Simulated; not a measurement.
# How long does CCSD(T) take for BeAsH3?

BeAsH3 has 5 atoms, and is taken here as neutral and with spin multiplicity 1. A run at the CCSD(T)/def2-QZVPP level (215 basis functions) took 32 s, on 1 thread of an Arm Neoverse V1. Every run below took under a minute.

Neighbour distances: Be–As 2.15 Å, As–H 1.53 Å, Be–H 1.34 Å. Single points, run with an electronic-structure code. Settings: def2-QZVPP (215 functions). Each one ran with 1 thread of an Arm Neoverse V1.

| Method | Energy (hartree) | Correlation energy (hartree) | HOMO–LUMO gap (eV) | Wall time | Notes |
| --- | --- | --- | --- | --- | --- |
| BLYP | −2252.49830 | – | – | 5.0 s |  |
| PBE | −2252.08285 | – | 4.42 | 4.4 s |  |
| B97M-V | −2252.06999 | – | – | 16 s |  |
| r²SCAN | −2252.43519 | – | – | 7.5 s |  |
| HF | −2250.62140 | – | – | 6.0 s | unrestricted |
| B3LYP | −2252.51739 | – | – | 6.5 s |  |
| PBE0 | −2252.15543 | – | 6.27 | 6.0 s |  |
| ωB97M-V | −2252.31134 | – | 9.88 | 17 s |  |
| B2PLYP | −2252.02450 | – | – | 13 s | 15 frozen orbitals |
| CCSD(T) | −2250.86761 | −0.24620 | – | 32 s | 15 frozen orbitals |

With matching settings and hardware, ωB97M-V took about 3.8 times as long as PBE, B2PLYP about 3.0 times and CCSD(T) about 7.3 times.

The CCSD(T) run was launched with `dft run in.yaml --threads 1 --pin off --events-out ev --progress --plain --max-ram 2393MiB`.

Each time is the wall time of a single run on a shared host, where other jobs can slow it. The program was a development build of December 2026, and later builds may differ in speed. Unless noted, its times include a search for a lower state from other starts. The results hold for the settings shown, and need not be converged.
